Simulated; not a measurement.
How long does CCSD(T) take for C2H3BGa?

C2H3BGa has 7 atoms, and is taken here with a charge of +1 and with spin multiplicity 1. A run at the CCSD(T)/def2-TZVP level (159 basis functions) needed 23 s, on 2 threads of an Intel Xeon Platinum 8259CL (Cascade Lake). Every run below took under a minute.

Neighbour distances include: Ga–C 2.29 Å, C–C 1.37 Å, B–C 1.47 to 1.61 Å, C–H 1.11 to 1.20 Å. Single points, run with an electronic-structure code. Each run used 2 threads of an Intel Xeon Platinum 8259CL (Cascade Lake).

Method   Basis                       Energy (hartree)  Correlation energy (hartree)  HOMO–LUMO gap (eV)  Wall time  Notes
PBE0     def2-TZVPD (192 functions)  −2027.01616       –                             5.02                6.0 s      also forces
CCSD(T)  def2-TZVP (159 functions)   −2025.75825       −0.62993                      –                   23 s       12 frozen orbitals

No cost ratio is given, since the runs differ in settings.

The CCSD(T)/def2-TZVP run was launched with:
    dft run input.yaml --threads 2 --pin off --max-ram 4350MiB --events-out events.jsonl --progress --plain --runs-dir runs

Times are wall-clock times, each measured once on a shared host, where other jobs can slow it. The times of the program are those of a development build of December 2026. Unless noted, its times include a search for a lower state from other starts. The results hold for the settings shown, and need not be converged.
